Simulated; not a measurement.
# The cost of calculations on Zr2S4

Zr2S4 has 6 atoms, and is taken here with a charge of −1 and with spin multiplicity 2. A run at the RPA@PBE/def2-TZVPD level (264 basis functions) finished in 23 s, on 4 threads of an Arm Neoverse V1, building on an earlier run.

Neighbour distances: Zr–Zr 2.78 Å, Zr–S 2.27 to 2.55 Å. Single points, computed with an electronic-structure code. Settings: def2-TZVPD (264 functions); unrestricted; no search from other starts; core potential; started from an earlier run. Each one ran with 4 threads of an Arm Neoverse V1.

| Method | Energy (hartree) | Correlation energy (hartree) | Wall time | Notes |
| --- | --- | --- | --- | --- |
| BLYP-D4 | −1687.29329 | – | 15 s |  |
| PBE-D4 | −1686.70191 | – | 13 s | also forces |
| r²SCAN-D4 | −1687.28403 | – | 32 s |  |
| BHLYP-D4 | −1687.13879 | – | 31 s |  |
| LC-ωPBE | −1686.84586 | – | 25 s |  |
| PBE0-D4 | −1686.76266 | – | 29 s |  |
| MP2 | −1684.91853 | −1.31758 | 16 s | 20 frozen orbitals |
| RPA@PBE | −1685.50531 | −2.02314 | 23 s | 20 frozen orbitals |

No ratio to PBE-D4 is drawn for the higher levels, since the runs differ in settings.

The RPA@PBE run was launched with `dft run in.yaml --threads 4 --pin off --events-out ev --progress --plain --max-ram 4787MiB`.

Times are wall-clock times, each measured once on a shared host, where other jobs can slow it. The times of the program are those of a development build of December 2026. Results belong to these settings; their convergence is not shown here.
